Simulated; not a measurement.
# The cost of calculations on EuMnPF

The system is a crystal of composition EuMnPF. A relaxation of cell and atoms at the r²SCAN level (8 atoms, 8×8×4 k mesh) took 89 s, on 8 threads of an AMD EPYC 9R45 (Zen 5). Every run below took under five minutes.

Starting cell: 8 atoms, space group P4/nmm, edges of 4.043, 4.043 and 8.980 Å, angles of 90°, 18.34 Å³ per atom. Relaxations of cell and atoms, computed with an electronic-structure code. Further output: populations. Settings: spin-polarised.

| Method | Basis | k mesh | Relaxed volume (Å³/atom) | Gap (eV) | Net moment (μB) | Wall time | Hardware | Notes |
| --- | --- | --- | --- | --- | --- | --- | --- | --- |
| PBE | PAW, 420 eV | 6×6×2 | 15.90 | none | 10.54 | 19 s | 8 threads, AMD EPYC 9R45 (Zen 5) |  |
| PBEsol | PAW, 420 eV | 6×6×2 | 15.14 | none | 10.69 | 60 s | 8 threads, Arm Neoverse V1 |  |
| r²SCAN | PAW, 500 eV | 8×8×4 | 17.31 | none | 21.44 | 89 s | 8 threads, AMD EPYC 9R45 (Zen 5) | also fields on a grid |

No ratio to PBE is drawn for r²SCAN, since the runs differ in settings.

The r²SCAN run was launched with `dft run input.yaml --threads 8 --pin off --max-ram 14336MiB --backend cpu --events-out ev --progress --plain --runs-dir out`.

Times are wall-clock times, each measured once on a host shared with other jobs, which makes it rough. The times of the program are those of a development build of December 2026. With spin, its times can include a search for a lower state. Some runs may not have reached the lowest state. Results belong to these settings; their convergence is not shown here.
